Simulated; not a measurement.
What PBE and CCSD(T) cost for CH2As

CH2As has 4 atoms, and is taken here with a charge of +1 and with spin multiplicity 5, which need not be its ground state. A run at the CCSD(T)/def2-QZVPP level (206 basis functions) finished in 4.8 min, on 1 thread of an Arm Neoverse V2.

Neighbour distances: C–As 2.11 Å, As–H 1.52 Å. Single points, computed with an electronic-structure code.

Method   Basis                       Energy (hartree)  Correlation energy (hartree)  Wall time  Hardware                                            Notes
BLYP     def2-QZVPP (206 functions)  −2274.63473       –                             8.5 s      1 thread, Arm Neoverse V2                           unrestricted
PBE      def2-QZVPP (206 functions)  −2274.21031       –                             3.8 s      1 thread, Arm Neoverse V2                           unrestricted
B97M-V   def2-QZVPP (206 functions)  −2274.18719       –                             15 s       1 thread, Arm Neoverse V2                           unrestricted
r²SCAN   def2-QZVPP (206 functions)  −2274.57903       –                             8.0 s      1 thread, Arm Neoverse V2                           unrestricted
HF       def2-QZVPP (206 functions)  −2272.76213       –                             5.5 s      1 thread, Arm Neoverse V2                           unrestricted
B3LYP    def2-QZVPP (206 functions)  −2274.63991       –                             7.0 s      1 thread, Arm Neoverse V2                           unrestricted
PBE0     def2-QZVPP (206 functions)  −2274.28059       –                             6.5 s      1 thread, Arm Neoverse V2                           unrestricted
ωB97M-V  def2-QZVPP (206 functions)  −2274.44469       –                             16 s       1 thread, Arm Neoverse V2                           unrestricted
B2PLYP   def2-QZVPP (206 functions)  −2274.14966       –                             11 s       1 thread, Arm Neoverse V2                           15 frozen orbitals; unrestricted
CCSD(T)  def2-TZVPP (107 functions)  −2272.93326       −0.22564                      18 s       1 × NVIDIA H100 + 2 threads, AMD EPYC 7R13 (Zen 3)  15 frozen orbitals; restricted open-shell
CCSD(T)  def2-QZVPP (206 functions)  −2272.99135       −0.23717                      4.8 min    1 thread, Arm Neoverse V2                           15 frozen orbitals; restricted open-shell

No ratio to PBE/def2-QZVPP is drawn for the higher levels, because of different hardware or settings or searches for a lower state.

The CCSD(T)/def2-QZVPP run was launched with:
    dft run in.yaml --threads 1 --pin off --events-out ev --progress --plain --max-ram 2393MiB

Times are wall-clock times, each measured once on a shared host, where other jobs can slow it. Other jobs may have used the GPU too. The times of the program are those of a development build of December 2026. Unless noted, its times include a search for a lower state from other starts. The results hold for the settings shown, and need not be converged.
